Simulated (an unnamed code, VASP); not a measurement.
# La3InN: results and run times by method

The system is a crystal of composition La3InN. A run at the HSE06 level (5 atoms, 4×4×4 k mesh) took 43 s in the unnamed code, on 4 threads of an Arm Neoverse V1.

Cell: 5 atoms, space group Pm-3m, edges of 5.138 Å, angles of 90°, 27.12 Å³ per atom. Single points with forces and stress, computed with the unnamed code. Settings: no spin polarisation. Each run used 4 threads of an Arm Neoverse V1.
- PBE (plane waves to 420 eV with PAW; 4×4×4 mesh): 1.1 s; no gap, pressure 0.1 GPa
- r²SCAN (plane waves to 500 eV with PAW; 6×6×6 mesh): 4.7 s; no gap, pressure 0.1 GPa
- HSE06 (plane waves to 420 eV with PAW; 4×4×4 mesh): 43 s; no gap, pressure 0.0 GPa

On like hardware and at like settings, HSE06 took about 38 times as long as PBE. No ratio to PBE is drawn for r²SCAN, since the runs differ in settings.

Starting cell: 5 atoms, space group Pm-3m, edges of 5.128 Å, angles of 90°, 26.96 Å³ per atom. Relaxations of cell and atoms, run with VASP 6.6.1. Settings: plane waves to 600 eV with PAW (In_d, La, N); no spin polarisation.
- LDA (4×4×4 mesh): relaxed volume 25.31 Å³/atom, no gap
- r²SCAN (6×6×6 mesh): relaxed volume 27.13 Å³/atom, no gap

The HSE06 run was launched with `dft run input.yaml --threads 4 --pin off --max-ram 8192MiB --backend cpu --events-out ev --progress --plain --runs-dir out`.

Times are wall-clock times, each measured once on a host shared with other jobs, which makes it rough. The times of the unnamed code are those of a development build of December 2026. Results belong to these settings; their convergence is not shown here.
